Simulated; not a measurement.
# Sc3InC: results and run times by method

The system is a crystal of composition Sc3InC. A run at the r²SCAN level (5 atoms, 8×8×8 k mesh) needed 45 s, on 1 thread of an Intel Xeon 6975P-C (Granite Rapids).

Cell: 5 atoms, space group Pm-3m, edges of 4.552 Å, angles of 90°, 18.86 Å³ per atom. Single points with forces, stress and populations, computed with an electronic-structure code. Each one ran with 1 thread of an Intel Xeon 6975P-C (Granite Rapids).
- PBE (plane waves to 420 eV with PAW; 4×4×4 mesh; spin-polarised): 3.4 s; no gap, pressure 0.1 GPa
- r²SCAN (plane waves to 500 eV with PAW; 8×8×8 mesh; no spin polarisation; also bands on a path, DOS, Bader charges and fields on a grid): 45 s; no gap, pressure −0.7 GPa

No cost ratio is given, since the runs differ in settings.

The r²SCAN run was launched with `dft run input.yaml --threads 1 --pin off --max-ram 2560MiB --backend cpu --events-out ev --progress --plain --runs-dir out`.

Times are wall-clock times, each measured once on a host shared with other jobs, which makes it rough. The times of the program are those of a development build of December 2026. Some runs may not have reached the lowest state. Results belong to these settings; their convergence is not shown here.
